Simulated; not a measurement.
# Pt3Si at 3 levels of theory: results, times and hardware

Pt3Si has 4 atoms, and is taken here with a charge of +1 and with spin multiplicity 2. A run at the PBE0-D4/def2-TZVP level (157 basis functions) finished in 15 s, on 2 threads of an Arm Neoverse V2, building on an earlier run.

Neighbour distances: Pt–Pt 2.63 Å, Pt–Si 2.32 Å. Single points, run with an electronic-structure code. Settings: def2-TZVP (157 functions); unrestricted; no search from other starts; core potential; started from an earlier run. Each one ran with 2 threads of an Arm Neoverse V2.
- PBE-D4: 9.5 s; energy −647.36222 hartree
- r²SCAN-D4: 24 s; energy −647.47915 hartree
- PBE0-D4: 15 s; energy −647.19584 hartree

No ratio to PBE-D4 is drawn for r²SCAN-D4 or PBE0-D4, because of a start from an earlier run.

The PBE0-D4 run was launched with `dft run in.yaml --threads 2 --pin off --events-out ev --progress --plain --max-ram 4352MiB`.

Times are wall-clock times, each measured once on a shared host, where other jobs can slow it. The times of the program are those of a development build of December 2026. Results belong to these settings; their convergence is not shown here.
